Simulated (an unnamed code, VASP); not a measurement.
# The cost of calculations on Ca12O12

The system is a slab of composition Ca12O12. A run at the HSE06 level (24 atoms, 4×3×1 k mesh) took 13 s in the unnamed code, on one NVIDIA GB200 GPU and 8 threads of an Arm Neoverse V2.

Cell: 24 atoms, edges of 3.371, 4.768 and 31.542 Å, angles of 90°. Single point with forces, populations and analysis of states, computed with the unnamed code. Settings: plane waves to 420 eV with PAW; a 4×3×1 k mesh; no spin polarisation. HSE06 took 13 s on one NVIDIA GB200 GPU and 8 threads of an Arm Neoverse V2. Result: gap 3.32 eV, largest force 0.159 eV/Å.

The cell is the same as above. Single point with forces, stress and fields on a grid, computed with VASP 6.6.1. Settings: plane waves to 520 eV with PAW (Ca_sv, O); a 6×4×1 k mesh; no spin polarisation; PBEsol. Result: gap 2.38 eV, largest force 0.086 eV/Å.

The HSE06 run was launched with `dft run in.yaml --threads 8 --pin off --max-ram 118750MiB --runs-dir r --events-out ev --progress --plain --backend cuda --devices 0, --max-vram 170GiB`.

Times are wall-clock times, each measured once on a shared host, where other jobs can slow it. Other jobs may have used the GPU too. The times of the unnamed code are those of a development build of December 2026. Gaps lie between the cell's highest filled and lowest empty level on the k mesh. Results belong to these settings; their convergence is not shown here.
